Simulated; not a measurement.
# Be32AgSe32: results and run times by method

The system is a supercell of composition Be32AgSe32 with a charge of +1 per cell. A run at the HSE06 level (65 atoms, 1×1×1 shifted k mesh) finished in 19 s, on one NVIDIA GB200 GPU and 8 threads of an Arm Neoverse V2. Every run below took under a minute.

Cell: 65 atoms, edges of 10.258 Å, angles of 90°, 16.60 Å³ per atom. Single point with forces, populations and analysis of states, computed with an electronic-structure code. Settings: plane waves to 420 eV with PAW; a 1×1×1 shifted k mesh; no spin polarisation; symmetry off. HSE06 took 19 s on one NVIDIA GB200 GPU and 8 threads of an Arm Neoverse V2. Result: gap 3.94 eV, largest force 0.107 eV/Å.

Starting cell: 65 atoms, edges of 10.258 Å, angles of 90°, 16.60 Å³ per atom. Its atoms' positions may differ from those above. Relaxation of the atoms, run with an electronic-structure code. Further output: populations. Settings: plane waves to 420 eV with PAW; a 1×1×1 shifted k mesh; no spin polarisation; symmetry off. PBEsol took 4.6 s on one NVIDIA GB200 GPU and 8 threads of an Arm Neoverse V2. Result: gap 2.88 eV.

The HSE06 run was launched with `dft run in.yaml --threads 8 --pin off --max-ram 118750MiB --runs-dir r --events-out ev --progress --plain --backend cuda --devices 0, --max-vram 170GiB`.

Times are wall-clock times, each measured once on a shared host, where other jobs can slow it. Other jobs may have used the GPU too. The times of the program are those of a development build of December 2026. Gaps lie between the cell's highest filled and lowest empty level on the k mesh. The results hold for the settings shown, and need not be converged.
